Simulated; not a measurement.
# What PBE and r²SCAN cost for W

The system is a periodic cell of composition W. A run at the r²SCAN level (32 atoms, 2×2×2 k mesh) needed 7.1 s, on 8 threads of an Intel Xeon Platinum 8259CL (Cascade Lake). Every run below took under a minute.

Cell: 32 atoms, space group Im-3m, edges of 9.006 Å, angles of 60°, 16.14 Å³ per atom. Single points with forces and stress, run with an electronic-structure code. Settings: a 2×2×2 k mesh; no spin polarisation.
- LDA (plane waves to 420 eV with PAW (an earlier set)): 3.8 s on 8 threads of an Intel Xeon Platinum 8259CL (Cascade Lake); gap 0.06 eV, pressure −14.5 GPa
- PBE (plane waves to 420 eV with PAW (an earlier set)): 3.9 s on 8 threads of an Intel Xeon Platinum 8259CL (Cascade Lake); gap 0.05 eV, pressure −0.7 GPa
- r²SCAN (plane waves to 500 eV with PAW (an earlier set)): 7.1 s on 8 threads of an Intel Xeon Platinum 8259CL (Cascade Lake); gap 0.11 eV, pressure −5.2 GPa
- r²SCAN (plane waves to 500 eV with PAW (an earlier set)): 17 s on one NVIDIA H100 GPU and 2 threads of an AMD EPYC 7R13 (Zen 3); gap 0.11 eV, pressure −5.2 GPa

No ratio to PBE is drawn for r²SCAN (CPU) or r²SCAN (GPU), since the runs differ in hardware or settings.

The r²SCAN (CPU) run was launched with `dft run input.yaml --threads 8 --pin off --max-ram 18841MiB --backend cpu --events-out ev --progress --plain --runs-dir out`.

Times are wall-clock times, each measured once on a shared host, where other jobs can slow it. Other jobs may have used the GPU too. The program was a development build of December 2026, and later builds may differ in speed. Gaps are read on the k mesh, which can miss the band edges. Results belong to these settings; their convergence is not shown here.
